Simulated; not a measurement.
The cost of calculations on BSiSbNH8

BSiSbNH8 (SMILES [SiH3]N[BH][SbH3+]) has 12 atoms, and is taken here with a charge of +1 and with spin multiplicity 1. A run at the r²SCAN-D4/def2-SVP level (112 basis functions) finished in 2.7 s, on 2 threads of an Intel Xeon Platinum 8375C (Ice Lake). Every run below took under ten seconds.

Neighbour distances include: B–Sb 2.24 Å, Si–N 1.82 Å, B–N 1.35 Å, Sb–H 1.65 to 1.66 Å. Single points, computed with an electronic-structure code. Each one ran with 2 threads of an Intel Xeon Platinum 8375C (Ice Lake).

Method     Basis                     Energy (hartree)  HOMO–LUMO gap (eV)  Wall time  Notes
r²SCAN-D4  def2-SVP (112 functions)  −613.75988        5.35                2.7 s      no search from other starts; core potential
HF         STO-3G (54 functions)     −6619.65010       –                   0.75 s

No cost ratio is given, since the runs differ in settings.

The r²SCAN-D4/def2-SVP run was launched with:
    dft run input.yaml --threads 2 --pin off --max-ram 4350MiB --events-out events.jsonl --progress --plain --runs-dir runs

Each time is the wall time of a single run on a shared host, where other jobs can slow it. The program was a development build of December 2026, and later builds may differ in speed. Unless noted, its times include a search for a lower state from other starts. The results hold for the settings shown, and need not be converged.
